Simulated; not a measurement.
# CH2BrCl at 2 levels of theory: results, times and hardware

CH2BrCl (SMILES ClCBr) has 5 atoms, and is taken here as neutral and with spin multiplicity 3, which need not be its ground state. A run at the MP2/pcseg-2 level (135 basis functions) took 48 s, on 1 thread of an Arm Neoverse V1.

Neighbour distances: C–Br 1.95 Å, C–Cl 1.77 Å, C–H 1.10 Å. Single point, computed with an electronic-structure code. Settings: def2-TZVPD (158 functions); unrestricted. PBE0 took 56 s on 1 thread of an Arm Neoverse V2. Result: energy −3072.99923 hartree.

Another geometry was used too. Neighbour distances: C–Br 1.93 Å, C–Cl 1.76 Å, C–H 1.08 Å. Single point, computed with an electronic-structure code. Settings: pcseg-2 (135 functions); unrestricted. MP2 (15 frozen orbitals) took 48 s on 1 thread of an Arm Neoverse V1. Result: energy −3071.34366 hartree, correlation energy −0.55362 hartree.

The MP2/pcseg-2 run was launched with `dft run run.yaml --threads 1 --pin off --max-ram 3480MiB --events-out events.jsonl --progress --plain --runs-dir runs`.

Times are wall-clock times, each measured once on a shared host, where other jobs can slow it. The times of the program are those of a development build of December 2026. Unless noted, its times include a search for a lower state from other starts. The results hold for the settings shown, and need not be converged.
